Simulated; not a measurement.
# The cost of calculations on Zr2Cl8

Zr2Cl8 has 10 atoms, and is taken here as neutral and with spin multiplicity 3, which need not be its ground state. A run at the PBE0-D4/def2-TZVP level (376 basis functions) took 19 s, on one NVIDIA H100 GPU and 2 threads of an AMD EPYC 7R13 (Zen 3). Every run below took under a minute.

Neighbour distances: Zr–Zr 3.63 Å, Zr–Cl 2.32 to 3.16 Å. Single points, computed with an electronic-structure code. Settings: def2-TZVP (376 functions); unrestricted; no search from other starts; core potential. Each one ran with one NVIDIA H100 GPU and 2 threads of an AMD EPYC 7R13 (Zen 3).
- PBE-D4 (started from an earlier run): 15 s; energy −3774.89355 hartree
- r²SCAN-D4 (started from an earlier run): 20 s; energy −3776.16313 hartree
- PBE0-D4: 19 s; energy −3775.10340 hartree

No ratio to PBE-D4 is drawn for r²SCAN-D4 or PBE0-D4, because of different settings or a start from an earlier run. A busy host probably lengthened the runs of PBE-D4 and PBE0-D4.

The PBE0-D4 run was launched with `dft run in.yaml --threads 2 --pin off --events-out ev --progress --plain --max-ram 32768MiB --backend cuda --devices 0, --max-vram 18GiB`.

Times are wall-clock times, each measured once on a shared host, where other jobs can slow it. Other jobs may have used the GPU too. The program was a development build of December 2026, and later builds may differ in speed. Results belong to these settings; their convergence is not shown here.
